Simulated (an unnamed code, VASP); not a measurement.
# BaZrO3 at 2 levels of theory: results, times and hardware

The system is a periodic cell of composition BaZrO3. A run at the HSE06 level (40 atoms, 1×1×1 k mesh) needed 72 s in the unnamed code, on 7 threads of an Arm Neoverse V2.

Cell: 40 atoms, edges of 8.355 Å, angles of 90°, 14.58 Å³ per atom. Single point with forces, populations and analysis of states, computed with the unnamed code. Settings: plane waves to 420 eV with PAW; a 1×1×1 k mesh; no spin polarisation. HSE06 took 72 s on 7 threads of an Arm Neoverse V2. Result: gap 4.65 eV, largest force 0.074 eV/Å.

The cell is the same as above. Single point with forces, stress and fields on a grid, run with VASP 6.6.1. Settings: plane waves to 600 eV with PAW (Ba_sv, O, Zr_sv); a 1×1×1 shifted k mesh; no spin polarisation; symmetry off; PBEsol, with 1 MPI rank on an Intel Xeon Platinum 8259CL (Cascade Lake). Result: gap 4.02 eV, pressure 1.1 GPa, largest force 0.029 eV/Å.

The HSE06 run was launched with `dft run in.yaml --threads 7 --pin off --max-ram 13300MiB --runs-dir r --events-out ev --progress --plain`.

Each time is the wall time of a single run on a shared host, where other jobs can slow it. The times of the unnamed code are those of a development build of December 2026. Gaps are read on the k mesh, which can miss the band edges. The 1×1×1 mesh is coarse, and a denser one would cost more. The results hold for the settings shown, and need not be converged.
